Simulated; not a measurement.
What PBE and HSE06 cost for Si15C16

The system is a supercell of composition Si15C16 with a charge of +1 per cell. A run at the HSE06 level (31 atoms, 1×1×1 shifted k mesh) took 29 s, on one NVIDIA H100 GPU and 2 threads of an AMD EPYC 7R13 (Zen 3), building on an earlier run.

Cell: 31 atoms, edges of 7.586 Å, angles of 109.5°, 10.84 Å³ per atom. Single points with forces, computed with an electronic-structure code. Settings: a 1×1×1 shifted k mesh; spin-polarised; total moment held. Each run used one NVIDIA H100 GPU and 2 threads of an AMD EPYC 7R13 (Zen 3).

Method  Basis                         Gap (eV)  Largest force (eV/Å)  Net moment (μB)  Wall time  Notes
PBE     PAW (an earlier set), 550 eV  0.11      0.001                 1.00             6.5 s
r²SCAN  PAW (an earlier set), 500 eV  0.22      0.106                 1.00             6.6 s
HSE06   PAW (an earlier set), 420 eV  –         0.248                 –                29 s       started from an earlier run; also populations, field gradients and analysis of states

No ratio to PBE is drawn for r²SCAN or HSE06, since the runs differ in settings. At one k point in this cell, the results of HSE06 may be off.

Times are wall-clock times, each measured once on a host shared with other jobs, which makes it rough. Other jobs may have used the GPU too. The times of the program are those of a development build of December 2026. With spin, its times can include a search for a lower state. Gaps lie between the cell's highest filled and lowest empty level on the k mesh. The 1×1×1 mesh is coarse, and a denser one would cost more. The results hold for the settings shown, and need not be converged.
